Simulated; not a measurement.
# Timings for GaGeNH3F: HF and r²SCAN

GaGeNH3F (SMILES [NH2+]=[Ge-][GaH][F]) has 7 atoms, and is taken here as neutral and with spin multiplicity 1. A run at the r²SCAN-D4/def2-SVP level (107 basis functions) finished in 0.90 s, on 2 threads of an Intel Xeon 6975P-C (Granite Rapids). Every run below took under ten seconds.

Neighbour distances include: Ga–Ge 2.59 Å, Ga–F 1.82 Å, Ge–N 1.78 Å, Ga–H 1.66 Å. Single points, computed with an electronic-structure code. Hardware for each run: 2 threads of an Intel Xeon 6975P-C (Granite Rapids).
- r²SCAN-D4 (def2-SVP, 107 functions; no search from other starts): 0.90 s; energy −4157.58744 hartree, HOMO–LUMO gap 2.29 eV
- HF (STO-3G, 49 functions): 0.80 s; energy −4106.11965 hartree

No cost ratio is given, since the runs differ in settings.

The r²SCAN-D4/def2-SVP run was launched with `dft run input.yaml --threads 2 --pin off --max-ram 4350MiB --events-out events.jsonl --progress --plain --runs-dir runs`.

Each time is the wall time of a single run on a host shared with other jobs, which makes it rough. The program was a development build of December 2026, and later builds may differ in speed. Unless noted, its times include a search for a lower state from other starts. The results hold for the settings shown, and need not be converged.
